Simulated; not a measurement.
What HF and r²SCAN cost for AlSiH2O2

AlSiH2O2 (SMILES [OH][AlH][O][Si]) has 6 atoms, and is taken here as neutral and with spin multiplicity 2. A run at the r²SCAN-D4/def2-SVP level (74 basis functions) finished in 13 s, on 1 thread of an AMD EPYC (Zen 3). Every run below took under a minute.

Neighbour distances: Si–O 1.64 Å, Al–O 1.64 to 1.66 Å, Al–H 1.50 Å, O–H 0.95 Å. Single points, run with an electronic-structure code. Settings: unrestricted. Each run used 1 thread of an AMD EPYC (Zen 3).

Method     Basis                    Energy (hartree)  Wall time  Notes
r²SCAN-D4  def2-SVP (74 functions)  −683.22356        13 s       no search from other starts
HF         STO-3G (30 functions)    −673.45360        2.4 s

No ratio is drawn from the two times, since the runs differ in settings. A busy host probably lengthened the run of HF/STO-3G.

The r²SCAN-D4/def2-SVP run was launched with:
    dft run input.yaml --threads 1 --pin off --max-ram 2610MiB --events-out events.jsonl --progress --plain --runs-dir runs

Each time is the wall time of a single run on a host shared with other jobs, which makes it rough. The program was a development build of December 2026, and later builds may differ in speed. Unless noted, its times include a search for a lower state from other starts. The results hold for the settings shown, and need not be converged.
